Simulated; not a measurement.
Timings for C4H5FN2O: HF and r²SCAN

C4H5FN2O (SMILES COc1n[nH]cc1F) has 13 atoms, and is taken here as neutral and with spin multiplicity 1. A run at the r²SCAN-D4/def2-SVP level (137 basis functions) finished in 1.8 s, on 4 threads of an Arm Neoverse V1. Every run below took under ten seconds.

Neighbour distances include: C–F 1.34 Å, C–O 1.34 to 1.41 Å, N–N 1.34 Å, C–N 1.32 to 1.35 Å. Single points, run with an electronic-structure code. Hardware for each run: 4 threads of an Arm Neoverse V1.

Method     Basis                     Energy (hartree)  Wall time  Notes
r²SCAN-D4  def2-SVP (137 functions)  −439.39866        1.8 s      no search from other starts
HF         STO-3G (45 functions)     −431.84335        0.18 s

No ratio is drawn from the two times, since the runs differ in settings.

The r²SCAN-D4/def2-SVP run was launched with:
    dft run input.yaml --threads 4 --pin off --max-ram 7830MiB --events-out events.jsonl --progress --plain --runs-dir runs

Each time is the wall time of a single run on a host shared with other jobs, which makes it rough. The times of the program are those of a development build of December 2026. Unless noted, its times include a search for a lower state from other starts. The results hold for the settings shown, and need not be converged.
